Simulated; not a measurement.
# Rb2ReF6: results and run times by method

The system is a crystal of composition Rb2ReF6. A run at the r²SCAN level (9 atoms, 4×4×4 k mesh) finished in 21 s, on 1 thread of an Arm Neoverse V1. Every run below took under ten minutes.

Starting cell: 9 atoms, space group P-3m1, edges of 6.023, 6.023 and 4.709 Å, angles of 90°, 90° and 120°, 16.44 Å³ per atom. Relaxation of cell and atoms, run with an electronic-structure code. Further output: populations. Settings: plane waves to 420 eV with PAW; a 6×6×6 k mesh; spin-polarised. PBE took 4.8 min on 1 thread of an Arm Neoverse V2. Result: relaxed volume 17.94 Å³/atom, gap 1.79 eV, net moment 3.00 μB.

Another cell: 9 atoms, space group P-3m1, edges of 6.086, 6.086 and 4.791 Å, angles of 90°, 90° and 120°, 17.08 Å³ per atom. Single point with forces and stress, run with an electronic-structure code. Settings: plane waves to 500 eV with PAW; a 4×4×4 k mesh; no spin polarisation. r²SCAN took 21 s on 1 thread of an Arm Neoverse V1. Result: no gap, pressure −2.4 GPa, largest force 0.321 eV/Å.

The r²SCAN run was launched with `dft run input.yaml --threads 1 --pin off --max-ram 2560MiB --backend cpu --events-out ev --progress --plain --runs-dir out`.

Each time is the wall time of a single run on a shared host, where other jobs can slow it. The program was a development build of December 2026, and later builds may differ in speed. With spin, its times can include a search for a lower state. Gaps are read on the k mesh, which can miss the band edges. The results hold for the settings shown, and need not be converged.
